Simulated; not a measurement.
# The cost of calculations on MoH4O5

MoH4O5 has 10 atoms, and is taken here with a charge of −1 and with spin multiplicity 2. A run at the B2PLYP/def2-TZVPD level (276 basis functions) needed 15 s, on 4 threads of an Arm Neoverse V2, building on an earlier run. Every run below took under a minute.

Neighbour distances: Mo–O 1.68 to 2.32 Å, O–O 1.46 Å, Mo–H 1.71 Å, O–H 0.97 to 0.99 Å. Single points, computed with an electronic-structure code. Settings: def2-TZVPD (276 functions); unrestricted; no search from other starts; core potential. Each run used 4 threads of an Arm Neoverse V2.
- PBE-D4 (started from an earlier run): 6.5 s; energy −446.66018 hartree
- PBE0-D4: 11 s; energy −446.57601 hartree
- B2PLYP (5 frozen orbitals; started from an earlier run): 15 s; energy −446.64232 hartree

No ratio to PBE-D4 is drawn for PBE0-D4 or B2PLYP, because of different settings or a start from an earlier run. The highest filled level lies above zero in at least one run, where the extra charge is then held only by the finite basis.

The B2PLYP run was launched with `dft run in.yaml --threads 4 --pin off --events-out ev --progress --plain --max-ram 8704MiB`.

Each time is the wall time of a single run on a host shared with other jobs, which makes it rough. The program was a development build of December 2026, and later builds may differ in speed. The results hold for the settings shown, and need not be converged.
